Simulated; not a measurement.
# The cost of calculations on CH6BGeNSi

CH6BGeNSi (SMILES B[SiH]([GeH3])C#N) has 11 atoms, and is taken here as neutral and with spin multiplicity 3, which need not be its ground state. A run at the B2GP-PLYP/def2-mTZVPP level (155 basis functions) took 4.7 s, on 4 threads of an Intel Xeon 6975P-C (Granite Rapids). Every run below took under a minute.

Neighbour distances include: Ge–Si 2.40 Å, Si–C 1.85 Å, B–Si 1.99 Å, C–N 1.15 Å. Single point with forces, computed with an electronic-structure code. Settings: def2-mTZVPP (155 functions); restricted open-shell. r²SCAN-D4 took 16 s on 4 threads of an Intel Xeon 6975P-C (Granite Rapids). Result: energy −2487.58080 hartree, dipole 3.72 D.

Another geometry was used too. Neighbour distances include: Ge–Si 2.50 Å, Si–C 1.88 Å, B–Si 2.02 Å, C–N 1.09 Å. The geometry need not be a minimum. Single point, run with an electronic-structure code. Settings: def2-mTZVPP (155 functions); unrestricted. B2GP-PLYP (17 frozen orbitals) took 4.7 s on 4 threads of an Intel Xeon 6975P-C (Granite Rapids). Result: energy −2486.82673 hartree.

The B2GP-PLYP run was launched with `dft run in.yaml --threads 4 --pin off --events-out ev --progress --plain --max-ram 10444MiB`.

Each time is the wall time of a single run on a host shared with other jobs, which makes it rough. The program was a development build of December 2026, and later builds may differ in speed. Unless noted, its times include a search for a lower state from other starts. The results hold for the settings shown, and need not be converged.
